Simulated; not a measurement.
# What PBEsol and HSE06 cost for Li30Bi2Br32

The system is a supercell of composition Li30Bi2Br32. A run at the HSE06 level (64 atoms, 1×1×1 shifted k mesh) took 20 s, on one NVIDIA GB300 GPU and 8 threads of an Arm Neoverse V2. Every run below took under a minute.

Cell: 64 atoms, edges of 10.823 Å, angles of 90°, 19.81 Å³ per atom. Single point with forces, populations and analysis of states, computed with an electronic-structure code. Settings: plane waves to 420 eV with PAW; a 1×1×1 shifted k mesh; no spin polarisation; symmetry off. HSE06 took 20 s on one NVIDIA GB300 GPU and 8 threads of an Arm Neoverse V2. Result: gap 2.11 eV, largest force 0.091 eV/Å.

Starting cell: 64 atoms, edges of 10.823 Å, angles of 90°, 19.81 Å³ per atom. Its atoms' positions may differ from those above. Relaxation of the atoms, computed with an electronic-structure code. Further output: populations. Settings: plane waves to 420 eV with PAW; a 1×1×1 shifted k mesh; no spin polarisation; symmetry off. PBEsol took 32 s on one NVIDIA GB300 GPU and 8 threads of an Arm Neoverse V2. Result: gap 1.33 eV.

The HSE06 run was launched with `dft run in.yaml --threads 8 --pin off --max-ram 118750MiB --runs-dir r --events-out ev --progress --plain --backend cuda --devices 0,`.

Times are wall-clock times, each measured once on a host shared with other jobs, which makes it rough. Other jobs may have used the GPU too. The times of the program are those of a development build of December 2026. Gaps lie between the cell's highest filled and lowest empty level on the k mesh. Results belong to these settings; their convergence is not shown here.
